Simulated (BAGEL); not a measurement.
# CH4MgOS: results and run times by method

CH4MgOS (SMILES C[O][Mg][SH]) has 8 atoms, and is taken here as neutral and with spin multiplicity 1. A run at the PBE0/6-31G* level (72 basis functions) took 11 s in BAGEL, on 1 thread of an Intel Xeon Platinum 8259CL (Cascade Lake).

Neighbour distances include: Mg–S 2.28 Å, Mg–O 1.75 Å, C–O 1.38 Å, S–H 1.34 Å. The geometry need not be a minimum. Single points, computed with BAGEL 1.2.2. Settings: 6-31G* (72 functions); density fitting with qzvpp-jkfit. Each run used 1 thread of an Intel Xeon Platinum 8259CL (Cascade Lake).
- HF: 1.6 s; energy −712.22178 hartree, HOMO–LUMO gap 10.97 eV, dipole 1.63 D
- PBE0: 11 s; energy −713.64634 hartree, HOMO–LUMO gap 5.78 eV, dipole 1.45 D

No ratio is drawn from the two times, because of a very short run.

The PBE0 run was launched with `BAGEL_NUM_THREADS=1 BAGEL calc.json > calc.out`.

Times are wall-clock times, each measured once on a shared host, where other jobs can slow it. The results hold for the settings shown, and need not be converged.
